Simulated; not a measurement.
# Timings for Ti15CO32: PBE and r²SCAN

The system is a supercell of composition Ti15CO32. A run at the r²SCAN level (48 atoms, 3×3×3 k mesh) needed 52 s, on 4 threads of an AMD EPYC 9R45 (Zen 5).

Starting cell: 48 atoms, edges of 8.673 Å, angles of 116.8°, 101° and 111.1°, 10.26 Å³ per atom. Relaxation of the atoms, run with an electronic-structure code. Further output: populations and field gradients. Settings: plane waves to 420 eV with PAW; a 3×3×3 k mesh; no spin polarisation. PBE took 4.0 min on 4 threads of an AMD EPYC 9R45 (Zen 5). Result: gap 2.72 eV.

Cell: 48 atoms, edges of 8.673 Å, angles of 116.8°, 101° and 111.1°, 10.26 Å³ per atom. Its atoms' positions may differ from those above. Single point with forces, stress, populations and field gradients, run with an electronic-structure code. Settings: plane waves to 500 eV with PAW; a 3×3×3 k mesh; no spin polarisation. r²SCAN took 52 s on 4 threads of an AMD EPYC 9R45 (Zen 5). Result: gap 3.09 eV, pressure 1.5 GPa, largest force 0.771 eV/Å.

The forces show that the atoms are well away from equilibrium.

The r²SCAN run was launched with `dft run input.yaml --threads 4 --pin off --max-ram 8192MiB --backend cpu --events-out ev --progress --plain --runs-dir out`.

Times are wall-clock times, each measured once on a shared host, where other jobs can slow it. The program was a development build of December 2026, and later builds may differ in speed. Gaps lie between the cell's highest filled and lowest empty level on the k mesh. The results hold for the settings shown, and need not be converged.
